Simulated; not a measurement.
# Timings for C2H4CuO6: PBE, PBE0 and more

C2H4CuO6 has 13 atoms, and is taken here with a charge of −1 and with spin multiplicity 3, which need not be its ground state. A run at the PBE0-D4/def2-TZVP level (317 basis functions) took 20 s, on 4 threads of an AMD EPYC 9R45 (Zen 5).

Neighbour distances: Cu–O 2.05 to 2.19 Å, C–O 1.21 to 1.27 Å, C–C 1.73 Å, O–H 0.98 to 0.99 Å. Single points, computed with an electronic-structure code. Settings: def2-TZVP (317 functions); unrestricted; no search from other starts. Each run used 4 threads of an AMD EPYC 9R45 (Zen 5).

| Method | Energy (hartree) | Wall time | Notes |
| --- | --- | --- | --- |
| LDA | −2164.14228 | 2.0 s | started from an earlier run |
| PBE-D4 | −2169.99648 | 3.1 s | started from an earlier run |
| PBE0-D4 | −2169.94420 | 20 s |  |

No ratio to PBE-D4 is drawn for PBE0-D4, since the runs differ in settings. The highest filled level lies above zero in at least one run, where the extra charge is then held only by the finite basis.

The PBE0-D4 run was launched with `dft run in.yaml --threads 4 --pin off --events-out ev --progress --plain --max-ram 6963MiB`.

Times are wall-clock times, each measured once on a host shared with other jobs, which makes it rough. The times of the program are those of a development build of December 2026. Results belong to these settings; their convergence is not shown here.
